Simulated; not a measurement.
# Timings for C4H5BO2: HF and r²SCAN

C4H5BO2 (SMILES OC1=CC=C(O)B1) has 12 atoms, and is taken here as neutral and with spin multiplicity 1. A run at the r²SCAN-D4/def2-SVP level (123 basis functions) finished in 1.2 s, on 2 threads of an Intel Xeon 6975P-C (Granite Rapids).

Neighbour distances include: C–O 1.36 Å, C–C 1.34 to 1.48 Å, B–C 1.58 Å, O–H 0.97 Å. Single points, run with an electronic-structure code. Each one ran with 2 threads of an Intel Xeon 6975P-C (Granite Rapids).

| Method | Basis | Energy (hartree) | HOMO–LUMO gap (eV) | Wall time | Notes |
| --- | --- | --- | --- | --- | --- |
| r²SCAN-D4 | def2-SVP (123 functions) | −330.22255 | 0.90 | 1.2 s | no search from other starts |
| HF | STO-3G (40 functions) | −324.49515 | – | 0.16 s |  |

No ratio is drawn from the two times, since the runs differ in settings.

The r²SCAN-D4/def2-SVP run was launched with `dft run input.yaml --threads 2 --pin off --max-ram 5220MiB --events-out events.jsonl --progress --plain --runs-dir runs`.

Each time is the wall time of a single run on a shared host, where other jobs can slow it. The program was a development build of December 2026, and later builds may differ in speed. Unless noted, its times include a search for a lower state from other starts. Results belong to these settings; their convergence is not shown here.
